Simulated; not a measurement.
# The cost of calculations on CH5AlS2

CH5AlS2 (SMILES C1[S][AlH2-][SH+]1) has 9 atoms, and is taken here as neutral and with spin multiplicity 1. A geometry optimisation at the CAM-B3LYP-D4/def2-SVP level (93 basis functions) finished in 47 s, on 1 thread of an Arm Neoverse V2. Every run below took under a minute.

Neighbour distances include: Al–S 2.23 to 2.52 Å, C–S 1.83 to 1.84 Å, S–H 1.34 Å, Al–H 1.54 Å. Single points, computed with an electronic-structure code. Each one ran with 2 threads of an Intel Xeon at 2.5 GHz (Skylake/Cascade Lake).

| Method | Basis | Energy (hartree) | Wall time | Notes |
| --- | --- | --- | --- | --- |
| r²SCAN-D4 | def2-SVP (93 functions) | −1079.48478 | 5.7 s | no search from other starts |
| HF | STO-3G (37 functions) | −1065.71363 | 1.1 s |  |

No cost ratio is given, since the runs differ in settings.

Neighbour distances at the start include: Al–S 2.29 to 2.57 Å, C–S 1.83 to 1.87 Å, S–H 1.37 Å, Al–H 1.60 Å. Geometry optimisation, computed with an electronic-structure code. Settings: def2-SVP (93 functions). CAM-B3LYP-D4 took 47 s on 1 thread of an Arm Neoverse V2. Result: energy −1079.59199 hartree, dipole 2.93 D.

The CAM-B3LYP-D4/def2-SVP run was launched with `dft run input.yaml --threads 1 --pin off --max-ram 2560MiB --backend cpu --events-out ev --progress --plain --runs-dir out`.

Each time is the wall time of a single run on a host shared with other jobs, which makes it rough. The times of the program are those of a development build of December 2026. Unless noted, its times include a search for a lower state from other starts. The results hold for the settings shown, and need not be converged.
